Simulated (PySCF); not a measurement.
# C14H14Se at 3 levels of theory: results, times and hardware

C14H14Se (SMILES c1ccc(C[Se]Cc2ccccc2)cc1) has 29 atoms, and is taken here as neutral and with spin multiplicity 1. An NMR calculation at the B3LYP/pcSseg-1 level (349 basis functions) finished in 7.1 min in PySCF, on 1 thread of an AMD EPYC 9R14 (Zen 4).

Neighbour distances: C–Se 1.98 Å, C–C 1.38 to 1.49 Å, C–H 1.08 to 1.09 Å. NMR calculations, run with PySCF 2.14.0 (with in-house routines). Settings: pcSseg-1 (349 functions); density fitting. Hardware for each run: 1 thread of an AMD EPYC 9R14 (Zen 4).
- PBE: 6.6 min; mean C shielding 61.7 ppm, mean H shielding 25.30 ppm, HOMO–LUMO gap 3.46 eV
- B3LYP: 7.1 min; mean C shielding 58.8 ppm, mean H shielding 25.54 ppm, HOMO–LUMO gap 5.04 eV
- PBE0: 4.8 min; mean C shielding 64.6 ppm, mean H shielding 25.33 ppm, HOMO–LUMO gap 5.45 eV

No ratio to PBE is drawn for B3LYP or PBE0, because of possibly different loads on the hosts. A busy host probably lengthened the runs of PBE, B3LYP and PBE0.

Times are wall-clock times, each measured once on a host shared with other jobs, which makes it rough. Results belong to these settings; their convergence is not shown here.
